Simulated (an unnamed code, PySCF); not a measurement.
What PBE and CCSD(T) cost for C3H11InO

C3H11InO has 16 atoms, and is taken here as neutral and with spin multiplicity 1. A run at the CCSD(T)/def2-TZVPP level (328 basis functions) finished in 8.0 s in the unnamed code, on one NVIDIA H100 GPU and 4 threads of an AMD EPYC 7R13 (Zen 3).

Neighbour distances: In–O 2.48 Å, In–C 2.16 to 2.18 Å, O–H 0.96 Å, C–H 1.09 Å. The geometry need not be a minimum. Single points, computed with the unnamed code. Settings: core potential. Each one ran with one NVIDIA H100 GPU and 4 threads of an AMD EPYC 7R13 (Zen 3).

Method     Basis                       Energy (hartree)  Correlation energy (hartree)  HOMO–LUMO gap (eV)  Wall time  Notes
LDA        def2-TZVPP (328 functions)  −384.33866        –                             –                   1.9 s
PBE-D4     def2-TZVPP (328 functions)  −386.12587        –                             –                   2.6 s
B97M-V     def2-TZVPP (328 functions)  −386.35717        –                             –                   2.9 s
r²SCAN-D4  def2-TZVPP (328 functions)  −386.33587        –                             –                   2.6 s
B3LYP-D4   def2-TZVPP (328 functions)  −386.47607        –                             –                   3.6 s
PBE0-D4    def2-TZVPP (328 functions)  −386.15125        –                             6.29                3.9 s
ωB97M-V    def2-TZVPP (328 functions)  −386.21624        –                             –                   5.5 s
PBE-QIDH   def2-TZVPP (328 functions)  −385.91852        –                             –                   4.7 s      8 frozen orbitals
MP2        def2-QZVPP (640 functions)  −385.51559        −1.35418                      –                   4.9 s      8 frozen orbitals
RPA@PBE    def2-TZVPP (328 functions)  −385.86211        −1.77005                      –                   6.0 s      8 frozen orbitals
CCSD(T)    def2-TZVPP (328 functions)  −385.34262        −1.19215                      –                   8.0 s      8 frozen orbitals

No ratio to PBE-D4/def2-TZVPP is drawn for the higher levels, because of different settings or a GPU on a shared host.

Neighbour distances: In–O 2.48 Å, In–C 2.16 to 2.18 Å, O–H 0.96 Å, C–H 1.09 Å. Single points, computed with PySCF 2.14.0. Settings: density fitting; core potential. Hardware for each run: 2 threads of an Intel Xeon Platinum 8375C (Ice Lake).

Method     Basis                       Energy (hartree)  Correlation energy (hartree)  HOMO–LUMO gap (eV)  Dipole (D)  Notes
PBE-D4     def2-TZVPP (328 functions)  −386.12606        –                             4.30                2.92
r²SCAN-D4  def2-TZVPP (328 functions)  −386.33604        –                             5.13                2.95
ωB97M-V    def2-TZVPP (328 functions)  −386.21641        –                             9.77                2.95
B2PLYP     def2-TZVPP (328 functions)  −385.99368        –                             –                   –           8 frozen orbitals
MP2        def2-TZVPP (328 functions)  −385.26128        −1.11089                      –                   –           8 frozen orbitals
CCSD(T)    def2-SVP (137 functions)    −384.74584        −0.83250                      –                   –           8 frozen orbitals

The CCSD(T)/def2-TZVPP run was launched with:
    dft run in.yaml --threads 4 --pin off --events-out ev --progress --plain --max-ram 66560MiB --backend cuda --devices 0, --max-vram 37GiB

Each time is the wall time of a single run on a shared host, where other jobs can slow it. Other jobs may have used the GPU too. The unnamed code was a development build of December 2026, and later builds may differ in speed. Unless noted, its times include a search for a lower state from other starts. The results hold for the settings shown, and need not be converged.
